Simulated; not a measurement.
# CuBr2: results and run times by method

CuBr2 has 3 atoms, and is taken here with a charge of −1 and with spin multiplicity 1. A run at the CCSD(T)/def2-TZVPPD level (181 basis functions) finished in 32 s, on 4 threads of an Arm Neoverse V1, building on an earlier run. Every run below took under a minute.

Neighbour distances: Cu–Br 2.24 Å. No bond of normal length joins CuBr and Br, which come within 3.10 Å. Single points, computed with an electronic-structure code. Settings: no search from other starts; started from an earlier run. Each one ran with 4 threads of an Arm Neoverse V1.
- PBE-D4 (def2-TZVPD, 162 functions; also forces): 2.1 s; energy −6787.95438 hartree, HOMO–LUMO gap 1.13 eV
- revPBE-D4 (def2-TZVPD, 162 functions): 1.7 s; energy −6788.43041 hartree, HOMO–LUMO gap 1.14 eV
- r²SCAN-D4 (def2-TZVPD, 162 functions): 3.7 s; energy −6788.91595 hartree, HOMO–LUMO gap 1.28 eV
- HF (def2-TZVPD, 162 functions): 1.9 s; energy −6783.85924 hartree, HOMO–LUMO gap 5.26 eV
- PBE0-D4 (def2-TZVPD, 162 functions): 3.6 s; energy −6788.11622 hartree, HOMO–LUMO gap 2.12 eV
- CCSD(T) (def2-TZVPPD, 181 functions; 27 frozen orbitals): 32 s; energy −6784.91984 hartree, correlation energy −1.05966 hartree

No ratio to PBE-D4/def2-TZVPD is drawn for r²SCAN-D4/def2-TZVPD, PBE0-D4/def2-TZVPD or CCSD(T)/def2-TZVPPD, since the runs differ in settings.

The CCSD(T)/def2-TZVPPD run was launched with `dft run in.yaml --threads 4 --pin off --events-out ev --progress --plain --max-ram 3916MiB`.

Each time is the wall time of a single run on a host shared with other jobs, which makes it rough. The times of the program are those of a development build of December 2026. The results hold for the settings shown, and need not be converged.
